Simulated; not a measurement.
How long does r²SCAN take for LiGeH3Te?

LiGeH3Te has 6 atoms, and is taken here as neutral and with spin multiplicity 1. A run at the r²SCAN-D4/def2-SVP level (82 basis functions) took 2.9 s, on 2 threads of an Intel Xeon at 2.7 GHz. Every run below took under ten seconds.

Neighbour distances: Ge–Te 2.35 Å, Li–Te 2.69 Å, Li–Ge 2.74 Å, Li–H 1.44 Å. No bond of normal length joins LiGeHTe, H and H, which come within 0.81 Å. Single points, run with an electronic-structure code. Each run used 2 threads of an Intel Xeon at 2.7 GHz.

Method     Basis                    Energy (hartree)  Wall time  Notes
r²SCAN-D4  def2-SVP (82 functions)  −2354.11567       2.9 s      no search from other starts; core potential
HF         STO-3G (53 functions)    −8607.92601       0.88 s

No ratio is drawn from the two times, since the runs differ in settings.

The r²SCAN-D4/def2-SVP run was launched with:
    dft run input.yaml --threads 2 --pin off --max-ram 4350MiB --events-out events.jsonl --progress --plain --runs-dir runs

Each time is the wall time of a single run on a host shared with other jobs, which makes it rough. The times of the program are those of a development build of December 2026. Unless noted, its times include a search for a lower state from other starts. Results belong to these settings; their convergence is not shown here.
